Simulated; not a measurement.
How long does r²SCAN take for AlSbNH5O?

AlSbNH5O (SMILES [OH][AlH][NH][SbH2]) has 9 atoms, and is taken here as neutral and with spin multiplicity 1. A run at the r²SCAN-D4/def2-SVP level (97 basis functions) finished in 1.8 s, on 2 threads of an Intel Xeon Platinum 8259CL (Cascade Lake). Every run below took under ten seconds.

Neighbour distances include: Sb–N 2.02 Å, Al–O 1.64 Å, Al–N 1.79 Å, Sb–H 1.72 Å. Single points, computed with an electronic-structure code. Each run used 2 threads of an Intel Xeon Platinum 8259CL (Cascade Lake).

Method     Basis                    Energy (hartree)  HOMO–LUMO gap (eV)  Wall time  Notes
r²SCAN-D4  def2-SVP (97 functions)  −615.53708        5.05                1.8 s      no search from other starts; core potential
HF         STO-3G (51 functions)    −6620.89839       –                   0.59 s

No ratio is drawn from the two times, since the runs differ in settings.

The r²SCAN-D4/def2-SVP run was launched with:
    dft run input.yaml --threads 2 --pin off --max-ram 4350MiB --events-out events.jsonl --progress --plain --runs-dir runs

Times are wall-clock times, each measured once on a host shared with other jobs, which makes it rough. The times of the program are those of a development build of December 2026. Unless noted, its times include a search for a lower state from other starts. Results belong to these settings; their convergence is not shown here.
